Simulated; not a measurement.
# C5H2ClN3: results and run times by method

C5H2ClN3 (SMILES N#Cc1cncc(Cl)n1) has 11 atoms, and is taken here as neutral and with spin multiplicity 1. A run at the CCSD(T)/def2-SVP level (140 basis functions) took 40 s, on 2 threads of an Intel Xeon at 2.7 GHz.

Neighbour distances: C–Cl 1.74 Å, C–N 1.16 to 1.34 Å, C–C 1.40 to 1.44 Å, C–H 1.09 Å. Single points, computed with an electronic-structure code. Hardware for each run: 2 threads of an Intel Xeon at 2.7 GHz.
- MP2 (def2-TZVPP, 318 functions; 13 frozen orbitals): 23 s; energy −814.98360 hartree, correlation energy −1.52570 hartree
- CCSD(T) (def2-SVP, 140 functions; 13 frozen orbitals): 40 s; energy −814.21694 hartree, correlation energy −1.32057 hartree

No cost ratio is given, since the runs differ in settings.

Another geometry was used too. Neighbour distances: C–Cl 1.71 Å, C–N 1.14 to 1.33 Å, C–C 1.40 to 1.42 Å, C–H 1.08 Å. Single point, run with an electronic-structure code. Settings: def2-SVP (140 functions); no search from other starts. r²SCAN-D4 took 2.6 s on 2 threads of an Intel Xeon at 2.7 GHz. Result: energy −815.51821 hartree, HOMO–LUMO gap 3.61 eV.

The CCSD(T)/def2-SVP run was launched with `dft run input.yaml --threads 2 --pin off --max-ram 5220MiB --events-out events.jsonl --progress --plain --runs-dir runs`.

Times are wall-clock times, each measured once on a shared host, where other jobs can slow it. The times of the program are those of a development build of December 2026. Unless noted, its times include a search for a lower state from other starts. Results belong to these settings; their convergence is not shown here.
